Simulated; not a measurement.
# AlBSiH at 11 levels of theory: results, times and hardware

AlBSiH has 4 atoms, and is taken here with a charge of +1 and with spin multiplicity 1. A run at the CCSDT(Q)/cc-pVDZ level (55 basis functions) finished in 22 s, on 1 thread of an Arm Neoverse V2.

Neighbour distances: Al–Si 2.31 Å, Al–B 2.11 Å, Si–H 1.64 Å. Single points, run with an electronic-structure code. Settings: cc-pVDZ (55 functions). Each one ran with 1 thread of an Arm Neoverse V2.

| Method | Energy (hartree) | Correlation energy (hartree) | Wall time | Notes |
| --- | --- | --- | --- | --- |
| PBE | −556.53906 | – | 34 s | unrestricted |
| r²SCAN | −556.78811 | – | 71 s | unrestricted; also forces |
| HF | −555.66292 | – | 4.2 s | unrestricted |
| B3LYP | −556.90321 | – | 24 s | unrestricted |
| CAM-B3LYP | −556.83506 | – | 13 s | unrestricted |
| ωB97M-V | −556.80721 | – | 77 s | unrestricted; also forces |
| B2PLYP | −556.58228 | – | 18 s | 11 frozen orbitals; unrestricted |
| RPA@PBE | −555.99393 | −0.38195 | 37 s | 11 frozen orbitals; unrestricted |
| CCSD(T) | −555.85933 | −0.23390 | 8.0 s | 11 frozen orbitals; also forces |
| CCSDT | −555.86199 | −0.23656 | 12 s | 11 frozen orbitals |
| CCSDT(Q) | −555.86325 | −0.23782 | 22 s | 11 frozen orbitals |

No ratio to PBE is drawn for the higher levels, because of different settings or searches for a lower state. ⟨S²⟩ of the unrestricted determinant reaches 1.49, against 0.00 for a pure spin state. CCSDT(Q) lies 3.92 millihartree below CCSD(T).

The CCSDT(Q) run was launched with `dft run in.yaml --threads 1 --pin off --events-out ev --progress --plain --max-ram 2393MiB`.

Each time is the wall time of a single run on a shared host, where other jobs can slow it. The times of the program are those of a development build of December 2026. Unless noted, its times include a search for a lower state from other starts. Results belong to these settings; their convergence is not shown here.
